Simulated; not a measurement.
# The cost of calculations on Hg10Te10

Hg10Te10 has 20 atoms, and is taken here as neutral and with spin multiplicity 1. A run at the MP2/def2-SVP level (580 basis functions) took 19 s, on one NVIDIA H100 GPU and 5 threads of an AMD EPYC 7R13 (Zen 3), building on an earlier run.

Neighbour distances: Hg–Te 2.68 to 3.32 Å. Single points, run with an electronic-structure code. Settings: no search from other starts; core potential; started from an earlier run. Each one ran with one NVIDIA H100 GPU and 5 threads of an AMD EPYC 7R13 (Zen 3).
- PBE-D4 (def2-TZVP, 930 functions; density fitting; also forces): 15 s; energy −4216.35069 hartree, HOMO–LUMO gap 1.50 eV, dipole 3.12 D
- B97M-V (def2-TZVP, 930 functions; density fitting): 16 s; energy −4215.70966 hartree, HOMO–LUMO gap 1.88 eV
- r²SCAN-D4 (def2-TZVP, 930 functions; density fitting): 20 s; energy −4217.72383 hartree, HOMO–LUMO gap 1.76 eV
- PBE0-D4 (def2-TZVP, 930 functions; density fitting): 19 s; energy −4216.12237 hartree, HOMO–LUMO gap 2.99 eV
- MP2 (def2-SVP, 580 functions; 40 frozen orbitals): 19 s; energy −4200.77228 hartree, correlation energy −5.05951 hartree

No ratio to PBE-D4/def2-TZVP is drawn for the higher levels, since the runs differ in settings.

The MP2/def2-SVP run was launched with `dft run in.yaml --threads 5 --pin off --events-out ev --progress --plain --max-ram 66560MiB --backend cuda --devices 0, --max-vram 37GiB`.

Times are wall-clock times, each measured once on a host shared with other jobs, which makes it rough. Other jobs may have used the GPU too. The program was a development build of December 2026, and later builds may differ in speed. The results hold for the settings shown, and need not be converged.
